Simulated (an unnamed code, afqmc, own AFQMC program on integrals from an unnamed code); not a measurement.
# ZrN3: results and run times by method

ZrN3 has 4 atoms, and is taken here as neutral and with spin multiplicity 2. A run at the CCSDT(Q)/def2-SVP level (73 basis functions) took 73 s in the unnamed code, on one NVIDIA H100 GPU and 2 threads of an AMD EPYC 7R13 (Zen 3).

Neighbour distances: Zr–N 1.77 to 2.32 Å, N–N 1.14 Å. Single points, computed with the unnamed code. Settings: def2-SVP (73 functions); core potential.

| Method | Energy (hartree) | Correlation energy (hartree) | Wall time | Hardware | Notes |
| --- | --- | --- | --- | --- | --- |
| PBE | −210.94655 | – | 17 s | 1 thread, AMD EPYC 7R13 (Zen 3) | unrestricted |
| r²SCAN | −211.03329 | – | 33 s | 1 thread, AMD EPYC 7R13 (Zen 3) | unrestricted |
| HF | −209.63634 | – | 19 s | 1 thread, AMD EPYC 7R13 (Zen 3) | unrestricted |
| B3LYP | −211.10802 | – | 3.5 s | 1 thread, AMD EPYC 7R13 (Zen 3) | unrestricted |
| PBE0 | −210.89400 | – | 3.4 s | 1 thread, AMD EPYC 7R13 (Zen 3) | unrestricted |
| ωB97M-V | −210.96045 | – | 15 s | 1 thread, AMD EPYC 7R13 (Zen 3) | unrestricted |
| B2PLYP | −210.80051 | – | 7.5 s | 1 thread, AMD EPYC 7R13 (Zen 3) | 7 frozen orbitals; unrestricted |
| RPA@PBE | −210.47154 | −0.88674 | 18 s | 1 thread, AMD EPYC 7R13 (Zen 3) | 7 frozen orbitals; unrestricted |
| SC-NEVPT2(9,9) | −210.21745 | – | 18 s | 1 × NVIDIA H100 + 2 threads, AMD EPYC 7R13 (Zen 3) | frozen core; restricted open-shell |
| CCSDT(Q) | −210.26417 | −0.62782 | 73 s | 1 × NVIDIA H100 + 2 threads, AMD EPYC 7R13 (Zen 3) | 7 frozen orbitals; unrestricted |

No ratio to PBE is drawn for the higher levels, because of different hardware or settings or searches for a lower state. ⟨S²⟩ of the unrestricted determinant reaches 1.28, against 0.75 for a pure spin state. The T1 diagnostic reaches 0.077, so coupled cluster is less dependable here than usual.

The geometry is the same as above. Single point, run with afqmc (an in-house AFQMC program). Settings: def2-SVP (73 functions); restricted open-shell; 19 correlated electrons; integrals made beforehand. AFQMC/CISD (phaseless, with the CISD trial state; statistical error 0.65 millihartree) result: energy −210.26020 hartree.

The CCSDT(Q) run was launched with `dft run in.yaml --threads 2 --pin off --events-out ev --progress --plain --max-ram 23808MiB --backend cuda --devices 0, --max-vram 18GiB`.

Each time is the wall time of a single run on a shared host, where other jobs can slow it. Other jobs may have used the GPU too. The times of the unnamed code are those of a development build of December 2026. Unless noted, its times include a search for a lower state from other starts. Results belong to these settings; their convergence is not shown here.
